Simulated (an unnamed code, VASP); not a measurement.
# CaAl31O47: results and run times by method

The system is a supercell of composition CaAl31O47. A run at the HSE06 level (79 atoms, 1×1×1 k mesh) finished in 1.8 min in the unnamed code, on 8 threads of an Arm Neoverse V2, building on an earlier run.

Cell: 79 atoms, edges of 10.361 Å, angles of 55.3°, 8.87 Å³ per atom. Single points with forces, run with the unnamed code. Settings: spin-polarised; total moment held. Each one ran with 8 threads of an Arm Neoverse V2.

| Method | Basis | k mesh | Gap (eV) | Largest force (eV/Å) | Net moment (μB) | Wall time | Notes |
| --- | --- | --- | --- | --- | --- | --- | --- |
| PBE | PAW (an earlier set), 420 eV | 2×2×2 shifted | 1.51 | 0.091 | 1.00 | 63 s | started from an earlier run; also populations, field gradients and analysis of states |
| r²SCAN | PAW (an earlier set), 500 eV | 1×1×1 | 2.10 | 0.197 | 1.00 | 19 s |  |
| HSE06 | PAW (an earlier set), 420 eV | 1×1×1 | 2.66 | 0.258 | 1.00 | 1.8 min | started from an earlier run; also populations, field gradients and analysis of states |

No ratio to PBE is drawn for r²SCAN or HSE06, since the runs differ in settings.

The cell is the same as above. Single points with forces, stress and populations, computed with VASP 6.6.1. Settings: a 1×1×1 k mesh; spin-polarised; total moment held.

| Method | Basis | Pressure (GPa) | Largest force (eV/Å) | Net moment (μB) | Hardware |
| --- | --- | --- | --- | --- | --- |
| PBE | PAW (Al, Ca_sv, O), 520 eV | 2.9 | 0.084 | 1.00 | 1 MPI rank, Intel Xeon Platinum 8559C (Emerald Rapids) |
| r²SCAN | PAW (Al, Ca_sv, O), 580 eV | −4.8 | 0.306 | 1.00 | 1 × NVIDIA H100 + 1 MPI rank, AMD EPYC 7R13 (Zen 3) |

The HSE06 run was launched with `dft run input.yaml --threads 8 --pin off --max-ram 19783MiB --backend cpu --events-out ev --progress --plain --runs-dir out`.

Times are wall-clock times, each measured once on a shared host, where other jobs can slow it. The unnamed code was a development build of December 2026, and later builds may differ in speed. With spin, its times can include a search for a lower state. Gaps lie between the cell's highest filled and lowest empty level on the k mesh. The 1×1×1 mesh is coarse, and a denser one would cost more. Results belong to these settings; their convergence is not shown here.
